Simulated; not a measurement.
# The cost of calculations on MgPH

MgPH has 3 atoms, and is taken here as neutral and with spin multiplicity 1. A run at the CCSD(T)/def2-QZVPP level (163 basis functions) needed 33 s, on 1 thread of an Arm Neoverse V1.

Neighbour distances: Mg–P 2.46 Å, Mg–H 1.70 Å. Single points, run with an electronic-structure code. Settings: def2-QZVPP (163 functions). Hardware for each run: 1 thread of an Arm Neoverse V1.

| Method | Energy (hartree) | Correlation energy (hartree) | Wall time | Notes |
| --- | --- | --- | --- | --- |
| BLYP | −541.98649 | – | 32 s | unrestricted |
| PBE | −541.68994 | – | 29 s | unrestricted |
| B97M-V | −541.84496 | – | 89 s | unrestricted |
| r²SCAN | −541.92282 | – | 57 s | unrestricted |
| HF | −540.90900 | – | 11 s | unrestricted |
| B3LYP | −542.02053 | – | 32 s | unrestricted |
| PBE0 | −541.73824 | – | 20 s | unrestricted |
| ωB97M-V | −541.93237 | – | 62 s | unrestricted |
| B2PLYP | −541.73857 | – | 19 s | 10 frozen orbitals; unrestricted |
| CCSD(T) | −541.06809 | −0.21214 | 33 s | 10 frozen orbitals |

No ratio to PBE is drawn for the higher levels, because of different settings or searches for a lower state. ⟨S²⟩ of the unrestricted determinant reaches 1.03, against 0.00 for a pure spin state.

The CCSD(T) run was launched with `dft run in.yaml --threads 1 --pin off --events-out ev --progress --plain --max-ram 2393MiB`.

Each time is the wall time of a single run on a shared host, where other jobs can slow it. The times of the program are those of a development build of December 2026. Unless noted, its times include a search for a lower state from other starts. Results belong to these settings; their convergence is not shown here.
